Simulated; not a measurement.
CH3Al2Si at 2 levels of theory: results, times and hardware

CH3Al2Si has 7 atoms, and is taken here as neutral and with spin multiplicity 2. A run at the r²SCAN-D4/def2-SVP level (83 basis functions) took 2.8 s, on 1 thread of an Intel Xeon 6975P-C (Granite Rapids). Every run below took under ten seconds.

Neighbour distances include: Al–Si 2.59 Å, Al–Al 2.68 Å, Si–C 1.80 Å, Al–C 1.97 to 2.04 Å. Single points, run with an electronic-structure code. Settings: unrestricted. Each run used 1 thread of an Intel Xeon 6975P-C (Granite Rapids).

Method     Basis                    Energy (hartree)  Wall time  Notes
r²SCAN-D4  def2-SVP (83 functions)  −813.75469        2.8 s      no search from other starts
HF         STO-3G (35 functions)    −802.53658        0.70 s

No ratio is drawn from the two times, since the runs differ in settings. ⟨S²⟩ of the unrestricted determinant reaches 1.27, against 0.75 for a pure spin state.

The r²SCAN-D4/def2-SVP run was launched with:
    dft run input.yaml --threads 1 --pin off --max-ram 2610MiB --events-out events.jsonl --progress --plain --runs-dir runs

Times are wall-clock times, each measured once on a shared host, where other jobs can slow it. The program was a development build of December 2026, and later builds may differ in speed. Unless noted, its times include a search for a lower state from other starts. The results hold for the settings shown, and need not be converged.
